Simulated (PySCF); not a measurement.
C6H5NO2 at 3 levels of theory: results, times and hardware

C6H5NO2 (SMILES CC1=COC(C#N)=CO1) has 14 atoms, and is taken here as neutral and with spin multiplicity 1. An NMR calculation at the PBE0/IGLO-II level (228 basis functions) took 36 s in PySCF, on 1 thread of an Arm Neoverse V1.

Neighbour distances: C–O 1.36 to 1.41 Å, C–N 1.15 Å, C–C 1.32 to 1.49 Å, C–H 1.08 to 1.09 Å. NMR calculations, computed with PySCF 2.14.0 (with in-house routines). Settings: density fitting. Each one ran with 1 thread of an Arm Neoverse V1.

Method  Basis                    Mean C shielding (ppm)  Mean H shielding (ppm)  HOMO–LUMO gap (eV)  Wall time  Notes
KT2     pcSseg-0 (91 functions)  81.0                    29.54                   2.66                21 s       also fields on a grid
PBE     pcseg-1 (151 functions)  82.4                    28.57                   2.62                31 s       also field gradients and a triplet excitation
PBE0    IGLO-II (228 functions)  77.1                    28.87                   4.74                36 s       also field gradients and a triplet excitation

No ratio to PBE/pcseg-1 is drawn for PBE0/IGLO-II, since the runs differ in settings.

Times are wall-clock times, each measured once on a shared host, where other jobs can slow it. Results belong to these settings; their convergence is not shown here.
